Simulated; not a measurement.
# C3H6N: results and run times by method

C3H6N has 10 atoms, and is taken here with a charge of +1 and with spin multiplicity 1. A run at the CCSD(T)/def2-TZVPP level (208 basis functions) finished in 89 s, on 2 threads of an Arm Neoverse V1. Every run below took under five minutes.

Neighbour distances: C–N 1.29 to 1.42 Å, C–C 1.44 Å, N–H 1.03 Å, C–H 1.09 to 1.12 Å. Single points, computed with an electronic-structure code. Settings: def2-TZVPP (208 functions). Each one ran with 2 threads of an Arm Neoverse V1.
- PBE-D4: 2.8 s; energy −172.11378 hartree
- r²SCAN-D4: 5.5 s; energy −172.23009 hartree
- B3LYP-D4: 2.5 s; energy −172.35234 hartree
- PBE0-D4: 2.8 s; energy −172.12867 hartree, HOMO–LUMO gap 3.10 eV
- ωB97M-V: 9.5 s; energy −172.25726 hartree
- CCSD(T) (4 frozen orbitals): 89 s; energy −171.96800 hartree, correlation energy −0.72145 hartree

On like hardware and at like settings, r²SCAN-D4 took about 2.0 times as long as PBE-D4, ωB97M-V about 3.4 times and CCSD(T) about 32 times.

The CCSD(T) run was launched with `dft run in.yaml --threads 2 --pin off --events-out ev --progress --plain --max-ram 4352MiB`.

Times are wall-clock times, each measured once on a shared host, where other jobs can slow it. The program was a development build of December 2026, and later builds may differ in speed. Unless noted, its times include a search for a lower state from other starts. Results belong to these settings; their convergence is not shown here.
